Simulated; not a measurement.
# How long does CCSD(T) take for CH5AlFPS?

CH5AlFPS has 10 atoms, and is taken here as neutral and with spin multiplicity 1. A run at the CCSD(T)/def2-TZVPP level (258 basis functions) finished in 61 s, on 4 threads of an Intel Xeon Platinum 8581C (Emerald Rapids).

Neighbour distances include: P–S 2.12 Å, Al–S 2.47 Å, C–S 1.89 Å, Al–C 1.98 Å. Single points, run with an electronic-structure code. Each run used 4 threads of an Intel Xeon Platinum 8581C (Emerald Rapids).

| Method | Basis | Energy (hartree) | Correlation energy (hartree) | HOMO–LUMO gap (eV) | Dipole (D) | Wall time | Notes |
| --- | --- | --- | --- | --- | --- | --- | --- |
| LDA | def2-TZVPP (258 functions) | −1118.29615 | – | 3.87 | – | 0.90 s |  |
| BLYP-D4 | def2-TZVPP (258 functions) | −1122.98721 | – | 4.02 | – | 1.4 s |  |
| B97M-V | def2-TZVPP (258 functions) | −1122.72199 | – | 4.58 | – | 4.4 s |  |
| r²SCAN-D4 | def2-TZVPP (258 functions) | −1122.85538 | – | 4.47 | 2.43 | 2.5 s | also forces |
| HSE06-D4 | def2-TZVPP (258 functions) | −1122.45167 | – | 5.35 | – | 2.3 s |  |
| PBE0-D4 | def2-TZVPP (258 functions) | −1122.47893 | – | 6.12 | – | 1.9 s |  |
| ωB97X-V | def2-TZVPP (258 functions) | −1122.79850 | – | 10.51 | – | 4.4 s |  |
| PBE-QIDH | def2-TZVPP (258 functions) | −1122.18914 | – | – | – | 3.5 s | 17 frozen orbitals |
| MP2 | def2-QZVPP (474 functions) | −1121.40127 | −0.90312 | – | – | 21 s | 17 frozen orbitals |
| RPA@PBE | def2-TZVPP (258 functions) | −1121.79793 | −1.40840 | – | – | 2.9 s | 17 frozen orbitals |
| CCSD(T) | def2-TZVPP (258 functions) | −1121.38818 | −0.92454 | – | – | 61 s | 17 frozen orbitals |

With matching settings and hardware, PBE-QIDH/def2-TZVPP took about 2.5 times as long as BLYP-D4/def2-TZVPP, RPA@PBE/def2-TZVPP about 2.0 times and CCSD(T)/def2-TZVPP about 44 times. No ratio to BLYP-D4/def2-TZVPP is drawn for r²SCAN-D4/def2-TZVPP or MP2/def2-QZVPP, since the runs differ in settings.

The CCSD(T)/def2-TZVPP run was launched with `dft run in.yaml --threads 4 --pin off --events-out ev --progress --plain --max-ram 10444MiB`.

Times are wall-clock times, each measured once on a shared host, where other jobs can slow it. The times of the program are those of a development build of December 2026. Unless noted, its times include a search for a lower state from other starts. Results belong to these settings; their convergence is not shown here.
